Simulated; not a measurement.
# Timings for Cu3Te2: PBE and r²SCAN

The system is a crystal of composition Cu3Te2. A relaxation of cell and atoms at the r²SCAN level (5 atoms, 10×10×6 k mesh) needed 2.8 min, on 4 threads of an Intel Xeon Platinum 8259CL (Cascade Lake).

Starting cell: 5 atoms, space group P4mm, edges of 4.049, 4.049 and 5.963 Å, angles of 90°, 19.55 Å³ per atom. Relaxations of cell and atoms, computed with an electronic-structure code. Settings: no spin polarisation.
- PBE (plane waves to 420 eV with PAW; 4×4×4 mesh): 48 s on 1 thread of an Arm Neoverse V1; relaxed volume 19.97 Å³/atom, no gap
- r²SCAN (plane waves to 500 eV with PAW; 10×10×6 mesh): 2.8 min on 4 threads of an Intel Xeon Platinum 8259CL (Cascade Lake); relaxed volume 19.61 Å³/atom, no gap

No cost ratio is given, since the runs differ in hardware and settings.

The r²SCAN run was launched with `dft run input.yaml --threads 4 --pin off --max-ram 10240MiB --backend cpu --events-out ev --progress --plain --runs-dir out`.

Times are wall-clock times, each measured once on a shared host, where other jobs can slow it. The program was a development build of December 2026, and later builds may differ in speed. Results belong to these settings; their convergence is not shown here.
